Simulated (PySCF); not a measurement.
# The cost of calculations on C3H8NO

C3H8NO (SMILES [NH3+]C1CCO1) has 13 atoms, and is taken here with a charge of +1 and with spin multiplicity 1. A run at the B2PLYP/def2-SVP level (110 basis functions) finished in 48 s in PySCF, on 1 thread of an Intel Xeon at 2.7 GHz. Every run below took under five minutes.

Neighbour distances include: C–O 1.38 to 1.45 Å, C–N 1.53 Å, C–C 1.52 to 1.54 Å, N–H 1.03 Å. Single points, computed with PySCF 2.14.0. Each run used 1 thread of an Intel Xeon at 2.7 GHz.

| Method | Basis | Energy (hartree) | HOMO–LUMO gap (eV) | Wall time | Notes |
| --- | --- | --- | --- | --- | --- |
| PBE | 6-31G** (110 functions) | −248.52323 | 6.08 | 57 s | also forces |
| HF | def2-SVP (110 functions) | −247.12255 | 15.61 | 16 s | also forces |
| B3LYP | 6-31G* (91 functions) | −248.81975 | 8.02 | 72 s | Cartesian functions; also forces |
| PBE0 | def2-SVP (110 functions) | −248.35776 | 8.47 | 98 s | also forces |
| B2PLYP | def2-SVP (110 functions) | −248.37467 | – | 48 s | 5 frozen orbitals |

At the same numerical settings on the same kind of machine, PBE0/def2-SVP took about 6.2 times as long as HF/def2-SVP. No ratio to HF/def2-SVP is drawn for B3LYP/6-31G* or B2PLYP/def2-SVP, since the runs differ in settings.

The B2PLYP/def2-SVP run was launched with `OMP_NUM_THREADS=1 python input.py`.

Times are wall-clock times, each measured once on a host shared with other jobs, which makes it rough. The results hold for the settings shown, and need not be converged.
